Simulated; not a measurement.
# Timings for Si24H30: PBE and PBE0

Si24H30 has 54 atoms, and is taken here with a charge of −1 and with spin multiplicity 2. A run at the PBE0-D4/def2-SVP level (582 basis functions) needed 25 s, on one NVIDIA H100 GPU and 2 threads of an AMD EPYC 7R13 (Zen 3).

Neighbour distances: Si–Si 2.35 to 2.37 Å, Si–H 1.51 Å. Single points, computed with an electronic-structure code. Settings: def2-SVP (582 functions); unrestricted; no search from other starts; density fitting. Each run used one NVIDIA H100 GPU and 2 threads of an AMD EPYC 7R13 (Zen 3).

| Method | Energy (hartree) | Wall time | Notes |
| --- | --- | --- | --- |
| PBE-D4 | −6960.60297 | 14 s | started from an earlier run |
| PBE0-D4 | −6961.30482 | 25 s |  |

No cost ratio is given, since the runs differ in settings. The highest filled level lies above zero in at least one run, where the extra charge is then held only by the finite basis.

The PBE0-D4 run was launched with `dft run in.yaml --threads 2 --pin off --events-out ev --progress --plain --max-ram 22528MiB --backend cuda --devices 0, --max-vram 18GiB`.

Each time is the wall time of a single run on a host shared with other jobs, which makes it rough. Other jobs may have used the GPU too. The times of the program are those of a development build of December 2026. The results hold for the settings shown, and need not be converged.
